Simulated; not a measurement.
The cost of calculations on CH4BrSiZn

CH4BrSiZn (SMILES C[SiH+][Zn][Br]) has 8 atoms, and is taken here with a charge of +1 and with spin multiplicity 1. A run at the CCSD(T)/def2-SVP level (115 basis functions) needed 26 s, on 2 threads of an Arm Neoverse V2. Every run below took under a minute.

Neighbour distances include: Zn–Br 2.19 Å, Zn–Si 2.36 Å, Si–C 1.85 Å, Si–H 1.49 Å. Single points, run with an electronic-structure code. Each run used 2 threads of an Arm Neoverse V2.

Method   Basis                       Energy (hartree)  Correlation energy (hartree)  HOMO–LUMO gap (eV)  Wall time  Notes
PBE0     def2-TZVPD (224 functions)  −4682.62738       –                             3.24                14 s       also forces
MP2      def2-TZVPP (241 functions)  −4680.53784       −1.36527                      –                   9.0 s      20 frozen orbitals
CCSD(T)  def2-SVP (115 functions)    −4679.30871       −0.84232                      –                   26 s       20 frozen orbitals

No ratio to PBE0/def2-TZVPD is drawn for MP2/def2-TZVPP or CCSD(T)/def2-SVP, since the runs differ in settings.

Another geometry was used too. Neighbour distances include: Zn–Br 2.23 Å, Zn–Si 2.53 Å, Si–C 1.88 Å, Si–H 1.47 Å. Single point, run with an electronic-structure code. Settings: def2-SVP (115 functions); no search from other starts. r²SCAN-D4 took 2.9 s on 2 threads of an Arm Neoverse V2. Result: energy −4682.55044 hartree, HOMO–LUMO gap 1.50 eV.

The CCSD(T)/def2-SVP run was launched with:
    dft run input.yaml --threads 2 --pin off --max-ram 4350MiB --events-out events.jsonl --progress --plain --runs-dir runs

Each time is the wall time of a single run on a host shared with other jobs, which makes it rough. The program was a development build of December 2026, and later builds may differ in speed. Unless noted, its times include a search for a lower state from other starts. Results belong to these settings; their convergence is not shown here.
